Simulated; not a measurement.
# GaGeHOCl2: results and run times by method

GaGeHOCl2 has 6 atoms, and is taken here as neutral and with spin multiplicity 3, which need not be its ground state. A run at the PBE0/def2-TZVPD level (249 basis functions) finished in 36 s, on 2 threads of an Intel Xeon 6975P-C (Granite Rapids).

Neighbour distances include: Ga–Ge 3.02 Å, Ge–Cl 2.42 Å, Ga–Cl 2.17 to 2.55 Å, Ge–O 1.74 Å. Single point, run with an electronic-structure code. Settings: def2-TZVPD (249 functions); unrestricted. PBE0 took 36 s on 2 threads of an Intel Xeon 6975P-C (Granite Rapids). Result: energy −4997.29042 hartree.

Another geometry was used too. Neighbour distances include: Ga–Ge 2.99 Å, Ge–Cl 2.38 Å, Ga–Cl 2.07 to 2.40 Å, Ge–O 1.67 Å. Single point, computed with an electronic-structure code. Settings: def2-SVP (119 functions); unrestricted; no search from other starts. r²SCAN-D4 took 3.3 s on 2 threads of an Intel Xeon 6975P-C (Granite Rapids). Result: energy −4997.16186 hartree.

The PBE0/def2-TZVPD run was launched with `dft run input.yaml --threads 2 --pin off --max-ram 4350MiB --events-out events.jsonl --progress --plain --runs-dir runs`.

Each time is the wall time of a single run on a shared host, where other jobs can slow it. The program was a development build of December 2026, and later builds may differ in speed. Unless noted, its times include a search for a lower state from other starts. The results hold for the settings shown, and need not be converged.
